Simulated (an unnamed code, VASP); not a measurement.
# The cost of calculations on Tb

The system is a crystal of composition Tb. A run at the HSE06 level (2 atoms, 5×5×3 k mesh) took 75 min in VASP, with 4 MPI ranks on an AMD EPYC 7R13 (Zen 3).

Cell: 2 atoms, space group P6_3/mmc, edges of 3.590, 3.590 and 5.753 Å, angles of 90°, 90° and 120°, 32.11 Å³ per atom. Single points with forces, stress and populations, computed with VASP 6.6.1. Settings: a 5×5×3 k mesh; spin-polarised.
- PBE (plane waves to 600 eV with PAW (Tb)): 2.9 min with 1 MPI rank on an AMD EPYC (Zen 5); no gap, pressure 0.4 GPa
- HSE06 (plane waves to 520 eV with PAW (Tb); also fields on a grid): 75 min with 4 MPI ranks on an AMD EPYC 7R13 (Zen 3); no gap, pressure 2.3 GPa

No ratio is drawn from the two times, since the runs differ in hardware and settings. The time of HSE06 includes a first step with PBE, which took 3.9 min.

Another cell: 2 atoms, space group P6_3/mmc, edges of 3.620, 3.620 and 5.763 Å, angles of 90°, 90° and 120°, 32.70 Å³ per atom. Single point with forces and stress, run with the unnamed code. Settings: plane waves to 500 eV with PAW; a 14×14×8 k mesh; no spin polarisation; r²SCAN. Result: no gap, pressure 0.5 GPa, largest force 0.013 eV/Å.

Each step of the HSE06 run was launched with `mpirun -np 4 vasp_std > vasp.out`.

Each time is the wall time of a single run on a shared host, where other jobs can slow it. Some runs may not have reached the lowest state. Results belong to these settings; their convergence is not shown here.
